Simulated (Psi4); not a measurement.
What Teter93 and PBEh-3c cost for SnH2OF

SnH2OF has 5 atoms, and is taken here with a charge of −1 and with spin multiplicity 1. A run at the PBEh-3c/def2-mSVP level (60 basis functions) needed 5.1 s in Psi4, on 1 thread of an Intel Xeon Platinum 8581C (Emerald Rapids). Every run below took under a minute.

Neighbour distances: Sn–F 1.93 Å, Sn–O 1.96 Å, Sn–H 1.74 Å, O–H 0.96 Å. Single points, run with Psi4 1.11. Settings: unrestricted; density fitting; core potential.

Method   Basis                        Energy (hartree)  Wall time  Hardware
Teter93  def2-TZVPPD (170 functions)  −389.23326        19 s       1 thread, AMD EPYC 7R43 (Zen 3)
PBEh-3c  def2-mSVP (60 functions)     −390.30623        5.1 s      1 thread, Intel Xeon Platinum 8581C (Emerald Rapids)

No ratio is drawn from the two times, since the runs differ in hardware and settings. The highest filled level lies above zero in at least one run, where the extra charge is then held only by the finite basis.

The PBEh-3c/def2-mSVP run was launched with:
    python run.py

Each time is the wall time of a single run on a shared host, where other jobs can slow it. The results hold for the settings shown, and need not be converged.
